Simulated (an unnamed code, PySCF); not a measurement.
# C2H8N2Si2 at 4 levels of theory: results, times and hardware

C2H8N2Si2 has 14 atoms, and is taken here as neutral and with spin multiplicity 1. A run at the CCSD(T)/def2-SVP level (132 basis functions) took 14 s in the unnamed code, on 4 threads of an Arm Neoverse V1.

Neighbour distances include: Si–Si 2.59 Å, Si–N 1.74 to 1.76 Å, Si–C 1.89 to 1.90 Å, C–N 1.26 Å. Single points, run with the unnamed code. Each run used 4 threads of an Arm Neoverse V1.
- MP2 (def2-TZVPP, 320 functions; 14 frozen orbitals): 7.5 s; energy −768.28948 hartree, correlation energy −0.97520 hartree
- CCSD(T) (def2-SVP, 132 functions; 14 frozen orbitals): 14 s; energy −767.75671 hartree, correlation energy −0.87654 hartree

No cost ratio is given, since the runs differ in settings.

Another geometry was used too. Neighbour distances include: Si–Si 2.68 Å, Si–N 1.73 to 1.74 Å, Si–C 1.91 Å, C–N 1.25 Å. NMR calculation with field gradients, computed with PySCF 2.14.0 (with in-house routines). Settings: pcSseg-1 (156 functions); density fitting; PBE0. Result: mean C shielding 99.2 ppm, mean H shielding 27.18 ppm, HOMO–LUMO gap 5.94 eV.

Neighbour distances include: Si–Si 2.68 Å, Si–N 1.73 to 1.74 Å, Si–C 1.91 Å, C–N 1.25 Å. Single point, computed with the unnamed code. Settings: def2-SVP (132 functions); no search from other starts. r²SCAN-D4 took 1.9 s on 4 threads of an Arm Neoverse V1. Result: energy −769.06311 hartree.

The CCSD(T)/def2-SVP run was launched with `dft run input.yaml --threads 4 --pin off --max-ram 7830MiB --events-out events.jsonl --progress --plain --runs-dir runs`.

Each time is the wall time of a single run on a shared host, where other jobs can slow it. The times of the unnamed code are those of a development build of December 2026. Unless noted, its times include a search for a lower state from other starts. The results hold for the settings shown, and need not be converged.
